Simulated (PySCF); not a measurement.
# How long does B3LYP take for COPr?

COPr has 3 atoms, and is taken here with a charge of +3 and with spin multiplicity 1. A run at the B3LYP level (61 basis functions) finished in 1.3 s in PySCF, on 2 threads of an Arm Neoverse V1, building on an earlier run. Every run below took under ten seconds.

Neighbour distances: Pr–C 2.69 Å, C–O 1.11 Å. Single points with forces, computed with PySCF 2.14.0. Settings: Pr lcecp-1-SVP with ECP48, C def2-SVP, O def2-SVP (61 functions); density fitting; 2 f electrons in the core, outside the multiplicity; started from an earlier run. Each run used 2 threads of an Arm Neoverse V1.
- PBE: 1.5 s; energy −144.62038 hartree, HOMO–LUMO gap 4.65 eV
- B3LYP: 1.3 s; energy −144.74132 hartree, HOMO–LUMO gap 6.66 eV

No ratio is drawn from the two times, because of a start from an earlier run.

The B3LYP run was launched with `OMP_NUM_THREADS=2 python run.py`.

Times are wall-clock times, each measured once on a host shared with other jobs, which makes it rough. Results belong to these settings; their convergence is not shown here.
